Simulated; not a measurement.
# ZnAl2HF: results and run times by method

ZnAl2HF (SMILES [F][Al]1[AlH][Zn]1) has 5 atoms, and is taken here as neutral and with spin multiplicity 1. A run at the CCSD(T)/def2-TZVPP level (193 basis functions) finished in 68 s, on 2 threads of an Arm Neoverse V1. Every run below took under five minutes.

Neighbour distances: Zn–Al 2.54 to 2.71 Å, Al–Al 2.53 Å, Al–F 1.66 Å, Al–H 1.83 Å. Single points, run with an electronic-structure code. Each run used 2 threads of an Arm Neoverse V1.

| Method | Basis | Energy (hartree) | Correlation energy (hartree) | HOMO–LUMO gap (eV) | Dipole (D) | Wall time | Notes |
| --- | --- | --- | --- | --- | --- | --- | --- |
| LDA | def2-TZVPP (193 functions) | −2359.19703 | – | 2.29 | – | 1.6 s |  |
| revPBE-D4 | def2-TZVPP (193 functions) | −2364.56825 | – | 2.33 | – | 3.1 s |  |
| B97M-V | def2-TZVPP (193 functions) | −2364.30569 | – | 2.50 | – | 12 s |  |
| r²SCAN-D4 | def2-TZVPP (193 functions) | −2364.69923 | – | 2.53 | 2.14 | 7.5 s | also forces |
| HSE06-D4 | def2-TZVPP (193 functions) | −2364.22459 | – | 3.02 | – | 5.5 s |  |
| PBE0-D4 | def2-TZVPP (193 functions) | −2364.24167 | – | 3.75 | – | 4.4 s |  |
| r²SCANh-D4 | def2-TZVPP (193 functions) | −2364.67220 | – | 3.07 | – | 8.0 s |  |
| PBE-QIDH | def2-TZVPP (193 functions) | −2363.79057 | – | – | – | 8.5 s | 20 frozen orbitals |
| MP2 | def2-QZVPP (327 functions) | −2362.78399 | −0.98393 | – | – | 22 s | 20 frozen orbitals |
| RPA@PBE | def2-TZVPP (193 functions) | −2362.96034 | −1.29147 | – | – | 6.5 s | 20 frozen orbitals |
| CCSD(T) | def2-TZVPP (193 functions) | −2362.65745 | −0.91583 | – | – | 68 s | 20 frozen orbitals |

On like hardware and at like settings, PBE-QIDH/def2-TZVPP took about 5.2 times as long as LDA/def2-TZVPP, RPA@PBE/def2-TZVPP about 3.9 times and CCSD(T)/def2-TZVPP about 41 times. No ratio to LDA/def2-TZVPP is drawn for r²SCAN-D4/def2-TZVPP or MP2/def2-QZVPP, since the runs differ in settings.

The CCSD(T)/def2-TZVPP run was launched with `dft run in.yaml --threads 2 --pin off --events-out ev --progress --plain --max-ram 4352MiB`.

Times are wall-clock times, each measured once on a shared host, where other jobs can slow it. The program was a development build of December 2026, and later builds may differ in speed. Unless noted, its times include a search for a lower state from other starts. Results belong to these settings; their convergence is not shown here.
